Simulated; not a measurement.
NiPS3 at 4 levels of theory: results, times and hardware

The system is a crystal of composition NiPS3. A run at the HSE06 level (20 atoms, 3×2×2 k mesh) finished in 2.6 min, on 8 threads of an Intel Xeon 6975P-C (Granite Rapids). Every run below took under ten minutes.

Cell: 20 atoms, space group C2/m, edges of 5.798, 10.038 and 6.600 Å, angles of 90°, 106.9° and 90°, 18.38 Å³ per atom. Single points with forces, stress, populations and fields on a grid, run with an electronic-structure code. Settings: spin-polarised.

Method  Basis        k mesh  Gap (eV)  Pressure (GPa)  Largest force (eV/Å)  Wall time  Hardware
LDA     PAW, 420 eV  5×3×4   0.36      −4.6            0.659                 7.8 min    4 threads, Arm Neoverse V2
r²SCAN  PAW, 500 eV  5×3×4   1.57      1.4             0.012                 3.1 min    4 threads, Arm Neoverse V1
HSE06   PAW, 420 eV  3×2×2   3.01      2.0             0.239                 2.6 min    8 threads, Intel Xeon 6975P-C (Granite Rapids)

No ratio to LDA is drawn for r²SCAN or HSE06, since the runs differ in hardware and settings.

Starting cell: 20 atoms, space group C2/m, edges of 5.820, 10.084 and 6.896 Å, angles of 90°, 106.2° and 90°, 19.43 Å³ per atom. Relaxations of cell and atoms, computed with an electronic-structure code. Further output: populations and fields on a grid. Settings: a 5×3×4 k mesh; spin-polarised.

Method  Basis        Relaxed volume (Å³/atom)  Gap (eV)  Wall time  Hardware
PBE     PAW, 420 eV  21.65                     0.79      6.6 min    8 threads, Arm Neoverse N1
r²SCAN  PAW, 500 eV  19.46                     1.61      4.5 min    4 threads, Intel Xeon 6975P-C (Granite Rapids)

No ratio is drawn from the two times, since the runs differ in hardware and settings.

The HSE06 run was launched with:
    dft run input.yaml --threads 8 --pin off --max-ram 24576MiB --backend cpu --events-out ev --progress --plain --runs-dir out

Each time is the wall time of a single run on a host shared with other jobs, which makes it rough. The program was a development build of December 2026, and later builds may differ in speed. With spin, its times can include a search for a lower state. Gaps are read on the k mesh, which can miss the band edges. Some runs may not have reached the lowest state. The results hold for the settings shown, and need not be converged.
